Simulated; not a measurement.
# How long does MP2 take for C2H12Si3?

C2H12Si3 (SMILES C[SiH2][SiH2][SiH2]C) has 17 atoms, and is taken here as neutral and with spin multiplicity 1. A run at the MP2/def2-TZVPP level (356 basis functions) finished in 35 s, on 2 threads of an AMD EPYC (Zen 3). Every run below took under a minute.

Neighbour distances: Si–Si 2.35 Å, Si–C 1.89 Å, Si–H 1.50 Å, C–H 1.10 Å. Single points, run with an electronic-structure code. Each run used 2 threads of an AMD EPYC (Zen 3).

| Method | Basis | Energy (hartree) | Correlation energy (hartree) | Wall time | Notes |
| --- | --- | --- | --- | --- | --- |
| MP2 | def2-TZVPP (356 functions) | −950.33730 | −0.74267 | 35 s | 17 frozen orbitals |
| CCSD(T) | def2-SVP (142 functions) | −949.91132 | −0.71139 | 54 s | 17 frozen orbitals |

No ratio is drawn from the two times, since the runs differ in settings.

Another geometry was used too. Neighbour distances: Si–Si 2.32 Å, Si–C 1.90 Å, Si–H 1.47 to 1.48 Å, C–H 1.09 Å. Single point, computed with an electronic-structure code. Settings: def2-SVP (142 functions); no search from other starts. r²SCAN-D4 took 5.7 s on 2 threads of an AMD EPYC (Zen 3). Result: energy −951.45119 hartree, HOMO–LUMO gap 6.31 eV.

The MP2/def2-TZVPP run was launched with `dft run input.yaml --threads 2 --pin off --max-ram 5220MiB --events-out events.jsonl --progress --plain --runs-dir runs`.

Each time is the wall time of a single run on a host shared with other jobs, which makes it rough. The times of the program are those of a development build of December 2026. Unless noted, its times include a search for a lower state from other starts. The results hold for the settings shown, and need not be converged.
